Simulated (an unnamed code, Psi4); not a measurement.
C5H10: results and run times by method

C5H10 (SMILES C=CC(C)C) has 15 atoms, and is taken here as neutral and with spin multiplicity 1. A run at the CCSD(T)/def2-TZVPP level (295 basis functions) needed 29 s in the unnamed code, on one NVIDIA H100 GPU and 2 threads of an AMD EPYC 7R13 (Zen 3).

Neighbour distances: C–C 1.33 to 1.53 Å, C–H 1.08 to 1.10 Å. Single points, computed with the unnamed code. Each run used one NVIDIA H100 GPU and 2 threads of an AMD EPYC 7R13 (Zen 3).

Method     Basis                       Energy (hartree)  Correlation energy (hartree)  HOMO–LUMO gap (eV)  Dipole (D)  Wall time  Notes
PBE-D4     def2-TZVPP (295 functions)  −196.32997        –                             5.63                0.48        20 s       also forces
r²SCAN-D4  def2-TZVPP (295 functions)  −196.47917        –                             6.09                0.49        18 s       also forces
PBE0-D4    def2-TZVPP (295 functions)  −196.36469        –                             7.78                –           37 s
ωB97M-V    def2-TZVPP (295 functions)  −196.48900        –                             12.02               0.44        25 s       also forces
ωB97X-V    def2-TZVPP (295 functions)  −196.54845        –                             12.33               –           22 s
B2PLYP     def2-TZVPP (295 functions)  −196.41272        –                             –                   –           18 s       5 frozen orbitals
MP2        def2-QZVPP (585 functions)  −196.13766        −0.91277                      –                   –           34 s       5 frozen orbitals
CCSD(T)    def2-TZVPP (295 functions)  −196.16617        −0.95045                      –                   –           29 s       5 frozen orbitals

No ratio to PBE-D4/def2-TZVPP is drawn for the higher levels, because of different settings or a GPU on a shared host. A busy host probably lengthened the runs of B2PLYP/def2-TZVPP, MP2/def2-QZVPP and CCSD(T)/def2-TZVPP.

Neighbour distances: C–C 1.33 to 1.53 Å, C–H 1.08 to 1.10 Å. Single points, computed with the unnamed code. Settings: def2-TZVPP (295 functions). Each one ran with 4 threads of an Arm Neoverse V1.

Method     Energy (hartree)  Correlation energy (hartree)  HOMO–LUMO gap (eV)  Wall time  Notes
revPBE-D4  −196.57652        –                             5.65                2.7 s
RPA@PBE    −196.62024        −1.44858                      –                   6.5 s      5 frozen orbitals

At the same numerical settings on the same kind of machine, RPA@PBE took about 2.4 times as long as revPBE-D4.

Neighbour distances: C–C 1.33 to 1.53 Å, C–H 1.08 to 1.10 Å. Single points, computed with the unnamed code. Each one ran with 1 thread of an Arm Neoverse V2.

Method    Basis                      Energy (hartree)  Correlation energy (hartree)  HOMO–LUMO gap (eV)  Wall time  Notes
PBE       def2-SVP (120 functions)   −196.10077        –                             5.75                11 s
HF        def2-SVP (120 functions)   −195.00248        –                             14.30               8.4 s
CCSDT(Q)  ANO-RCC-MB (35 functions)  −195.32325        −0.34154                      –                   3.3 min    5 frozen orbitals; density fitting; also forces

No ratio to PBE/def2-SVP is drawn for CCSDT(Q)/ANO-RCC-MB, since the runs differ in settings.

The geometry is the same as just above. Single points, run with Psi4 1.11. Settings: def2-SVP (120 functions).

Method  Energy (hartree)  Correlation energy (hartree)  HOMO–LUMO gap (eV)  Dipole (D)  Notes
PBE     −196.10077        –                             5.75                0.44        also forces
TPSS    −196.42691        –                             5.98                0.41        also forces
HF      −195.00248        –                             14.30               0.37        also forces
B3LYP   −196.39213        –                             7.50                0.41
B2PLYP  −196.14613        –                             –                   –           5 frozen orbitals; density fitting for correlation
MP2     −195.70870        −0.70621                      –                   –           5 frozen orbitals

No ratio to PBE is drawn for the higher levels, since the runs differ in hardware or settings.

The CCSD(T)/def2-TZVPP run was launched with:
    dft run in.yaml --threads 2 --pin off --events-out ev --progress --plain --max-ram 32768MiB --backend cuda --devices 0, --max-vram 18GiB

Times are wall-clock times, each measured once on a host shared with other jobs, which makes it rough. Other jobs may have used the GPU too. The times of the unnamed code are those of a development build of December 2026. Unless noted, its times include a search for a lower state from other starts. The results hold for the settings shown, and need not be converged.
